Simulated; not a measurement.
# Timings for B2Si2NH9: HF and r²SCAN

B2Si2NH9 (SMILES B[SiH2]N(B)[SiH3]) has 14 atoms, and is taken here as neutral and with spin multiplicity 1. A run at the r²SCAN-D4/def2-SVP level (123 basis functions) finished in 3.3 s, on 2 threads of an Arm Neoverse V2.

Neighbour distances include: Si–N 1.75 to 1.81 Å, B–Si 1.97 Å, B–N 1.37 Å, Si–H 1.46 to 1.48 Å. Single points, computed with an electronic-structure code. Hardware for each run: 2 threads of an Arm Neoverse V2.
- r²SCAN-D4 (def2-SVP, 123 functions; no search from other starts): 3.3 s; energy −688.47637 hartree, HOMO–LUMO gap 5.41 eV
- HF (STO-3G, 42 functions): 0.20 s; energy −678.98657 hartree

No cost ratio is given, since the runs differ in settings.

The r²SCAN-D4/def2-SVP run was launched with `dft run input.yaml --threads 2 --pin off --max-ram 5220MiB --events-out events.jsonl --progress --plain --runs-dir runs`.

Times are wall-clock times, each measured once on a shared host, where other jobs can slow it. The times of the program are those of a development build of December 2026. Unless noted, its times include a search for a lower state from other starts. Results belong to these settings; their convergence is not shown here.
